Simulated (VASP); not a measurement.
# How long does r²SCAN take for SiN2H8F6?

The system is a periodic cell of composition SiN2H8F6. A run at the r²SCAN level (34 atoms, 4×4×2 k mesh) finished in 20 min in VASP, with 1 MPI rank on an Intel Xeon Platinum 8259CL (Cascade Lake).

Cell: 34 atoms, space group P6_3mc, edges of 5.896, 5.895 and 9.599 Å, angles of 90°, 90° and 120°, 8.50 Å³ per atom. Single points with forces and stress, computed with VASP 6.6.1. Settings: no spin polarisation.

| Method | Basis | k mesh | Gap (eV) | Pressure (GPa) | Largest force (eV/Å) | Wall time | Hardware | Notes |
| --- | --- | --- | --- | --- | --- | --- | --- | --- |
| PBE | PAW (F, H, N, Si), 520 eV | 4×4×3 | 6.53 | 0.1 | 0.107 | 4.9 min | 1 MPI rank, Intel Xeon Platinum 8488C (Sapphire Rapids) |  |
| PBEsol | PAW (F, H, N, Si), 520 eV | 4×4×2 | 6.45 | −1.7 | 0.224 | 66 s | 1 × NVIDIA H100 + 1 MPI rank, AMD EPYC 7R13 (Zen 3) | also field gradients |
| r²SCAN | PAW (F, H, N, Si), 580 eV | 4×4×2 | 7.31 | −4.2 | 0.352 | 20 min | 1 MPI rank, Intel Xeon Platinum 8259CL (Cascade Lake) | also field gradients |

No ratio to PBE is drawn for r²SCAN, since the runs differ in hardware and settings. The time of r²SCAN includes a first step with PBE, which took 4.6 min.

Each step of the r²SCAN run was launched with `mpirun -np 1 vasp_std > vasp.out`.

Each time is the wall time of a single run on a shared host, where other jobs can slow it. Other jobs may have used the GPU too. Gaps are read on the k mesh, which can miss the band edges. The results hold for the settings shown, and need not be converged.
